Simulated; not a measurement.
# WH6SF2 at 2 levels of theory: results, times and hardware

WH6SF2 has 10 atoms, and is taken here as neutral and with spin multiplicity 1. A geometry optimisation at the B3LYP/def2-SVP level (108 basis functions) took 2.5 min, on 2 threads of an Arm Neoverse V2. Every run below took under five minutes.

Neighbour distances at the start: W–F 1.87 to 1.88 Å, W–H 1.65 to 1.68 Å, S–H 1.35 to 1.38 Å. No bond of normal length joins WH4F2 and H2S, which come within 2.13 Å. Geometry optimisation, computed with an electronic-structure code. Settings: def2-SVP (108 functions); core potential. r²SCANh took 2.0 min on 4 threads of an Intel Xeon Platinum 8259CL (Cascade Lake). Result: energy −668.19765 hartree, dipole 4.95 D.

Neighbour distances at the start: W–F 1.88 Å, W–H 1.67 to 1.71 Å, S–H 1.35 to 1.38 Å. No bond of normal length joins WH4F2 and H2S, which come within 1.87 Å. Geometry optimisation, computed with an electronic-structure code. Settings: def2-SVP (108 functions); core potential. B3LYP took 2.5 min on 2 threads of an Arm Neoverse V2. Result: energy −668.36149 hartree, dipole 2.75 D.

The B3LYP run was launched with `dft run input.yaml --threads 2 --pin off --max-ram 3072MiB --backend cpu --events-out ev --progress --plain --runs-dir out`.

Times are wall-clock times, each measured once on a shared host, where other jobs can slow it. The times of the program are those of a development build of December 2026. Unless noted, its times include a search for a lower state from other starts. Results belong to these settings; their convergence is not shown here.
